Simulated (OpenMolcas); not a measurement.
How long does PBE0 take for AlH2OBr?

AlH2OBr (SMILES [OH][AlH][Br]) has 5 atoms, and is taken here as neutral and with spin multiplicity 1. A run at the PBE0/def2-SVP level (74 basis functions) took 14 s in OpenMolcas, on 1 thread of an Arm Neoverse V2. Every run below took under five minutes.

Neighbour distances: Al–Br 2.25 Å, Al–O 1.63 Å, Al–H 1.51 Å, O–H 0.95 Å. Single points with forces, run with OpenMolcas 26.06. Each run used 1 thread of an Arm Neoverse V2.

Method  Basis                    Energy (hartree)  HOMO–LUMO gap (eV)  Dipole (D)  Wall time  Notes
PBE     cc-pVTZ (135 functions)  −2892.59785       5.69                2.12        61 s
r²SCAN  cc-pVDZ (69 functions)   −2893.00829       6.36                2.22        20 s
HF      def2-SVP (74 functions)  −2890.03202       13.56               2.42        4.8 s
B3LYP   6-31G* (73 functions)    −2892.84456       7.27                2.51        15 s       Cartesian functions
PBE0    def2-SVP (74 functions)  −2892.17898       7.78                2.34        14 s

On like hardware and at like settings, PBE0/def2-SVP took about 2.8 times as long as HF/def2-SVP. No ratio to HF/def2-SVP is drawn for B3LYP/6-31G*, since the runs differ in settings.

The PBE0/def2-SVP run was launched with:
    pymolcas job.inp > job.log

Times are wall-clock times, each measured once on a host shared with other jobs, which makes it rough. The results hold for the settings shown, and need not be converged.
